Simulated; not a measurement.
# C2H8BNO2: results and run times by method

C2H8BNO2 (SMILES CN(C)B(O)O) has 14 atoms, and is taken here as neutral and with spin multiplicity 3, which need not be its ground state. A run at the PBE0/def2-SVPD level (190 basis functions) took 16 s, on 2 threads of an Intel Xeon at 2.7 GHz.

Neighbour distances include: C–N 1.45 Å, B–O 1.39 Å, B–N 1.42 Å, O–H 0.97 Å. Single point, computed with an electronic-structure code. Settings: def2-SVPD (190 functions); unrestricted. PBE0 took 16 s on 2 threads of an Intel Xeon at 2.7 GHz. Result: energy −310.46109 hartree.

Another geometry was used too. Neighbour distances include: C–N 1.44 Å, B–O 1.38 Å, B–N 1.40 Å, O–H 0.96 Å. Single point, run with an electronic-structure code. Settings: def2-SVP (124 functions); unrestricted; no search from other starts. r²SCAN-D4 took 3.9 s on 2 threads of an Intel Xeon at 2.7 GHz. Result: energy −310.58273 hartree.

The PBE0/def2-SVPD run was launched with `dft run input.yaml --threads 2 --pin off --max-ram 4350MiB --events-out events.jsonl --progress --plain --runs-dir runs`.

Each time is the wall time of a single run on a shared host, where other jobs can slow it. The times of the program are those of a development build of December 2026. Unless noted, its times include a search for a lower state from other starts. Results belong to these settings; their convergence is not shown here.
